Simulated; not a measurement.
# SnSiC2 at 2 levels of theory: results, times and hardware

The system is a crystal of composition SnSiC2. A relaxation of cell and atoms at the r²SCAN level (12 atoms, 6×6×6 k mesh) needed 5.5 min, on 2 threads of an Arm Neoverse N1. Every run below took under ten minutes.

Starting cell: 12 atoms, space group P3m1, edges of 5.442, 5.750 and 5.750 Å, angles of 120°, 90° and 90°, 12.98 Å³ per atom. Relaxation of cell and atoms, run with an electronic-structure code. Settings: plane waves to 500 eV with PAW; a 6×6×6 k mesh; no spin polarisation. r²SCAN took 5.5 min on 2 threads of an Arm Neoverse N1. Result: relaxed volume 13.11 Å³/atom, gap 2.01 eV.

Starting cell: 12 atoms, space group P3m1, edges of 5.478, 5.787 and 5.787 Å, angles of 120°, 90° and 90°, 13.24 Å³ per atom. Relaxation of cell and atoms, computed with an electronic-structure code. Settings: plane waves to 420 eV with PAW; a 6×6×6 k mesh; no spin polarisation. PBE took 2.0 min on 2 threads of an Intel Xeon Platinum 8259CL (Cascade Lake). Result: relaxed volume 13.35 Å³/atom, gap 1.67 eV.

The r²SCAN run was launched with `dft run input.yaml --threads 2 --pin off --max-ram 5120MiB --backend cpu --events-out ev --progress --plain --runs-dir out`.

Each time is the wall time of a single run on a shared host, where other jobs can slow it. The times of the program are those of a development build of December 2026. Gaps are read on the k mesh, which can miss the band edges. Results belong to these settings; their convergence is not shown here.
